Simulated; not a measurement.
# Timings for C3H9BF2Si2: r²SCAN, CCSD(T) and more

C3H9BF2Si2 (SMILES FB(F)C1CC[SiH2][SiH2]1) has 17 atoms, and is taken here as neutral and with spin multiplicity 1. A run at the CCSD(T)/def2-SVP level (165 basis functions) took 71 s, on 4 threads of an Arm Neoverse V1. Every run below took under five minutes.

Neighbour distances include: Si–Si 2.35 Å, Si–C 1.91 to 1.93 Å, B–F 1.33 Å, C–C 1.54 Å. Single points, run with an electronic-structure code. Hardware for each run: 4 threads of an Arm Neoverse V1.

| Method | Basis | Energy (hartree) | Correlation energy (hartree) | HOMO–LUMO gap (eV) | Dipole (D) | Wall time | Notes |
| --- | --- | --- | --- | --- | --- | --- | --- |
| PBE0 | def2-SVPD (246 functions) | −922.36938 | – | 7.42 | 2.33 | 11 s | also forces |
| MP2 | def2-TZVPP (396 functions) | −921.92120 | −1.34551 | – | – | 17 s | 16 frozen orbitals |
| CCSD(T) | def2-SVP (165 functions) | −921.13751 | −1.16970 | – | – | 71 s | 16 frozen orbitals |

No ratio to PBE0/def2-SVPD is drawn for MP2/def2-TZVPP or CCSD(T)/def2-SVP, since the runs differ in settings.

Another geometry was used too. Neighbour distances include: Si–Si 2.32 Å, Si–C 1.91 to 1.95 Å, B–F 1.33 Å, C–C 1.53 to 1.54 Å. Single point, computed with an electronic-structure code. Settings: def2-SVP (165 functions); no search from other starts. r²SCAN-D4 took 2.9 s on 4 threads of an Arm Neoverse V1. Result: energy −922.73101 hartree.

The CCSD(T)/def2-SVP run was launched with `dft run input.yaml --threads 4 --pin off --max-ram 7830MiB --events-out events.jsonl --progress --plain --runs-dir runs`.

Times are wall-clock times, each measured once on a shared host, where other jobs can slow it. The times of the program are those of a development build of December 2026. Unless noted, its times include a search for a lower state from other starts. The results hold for the settings shown, and need not be converged.
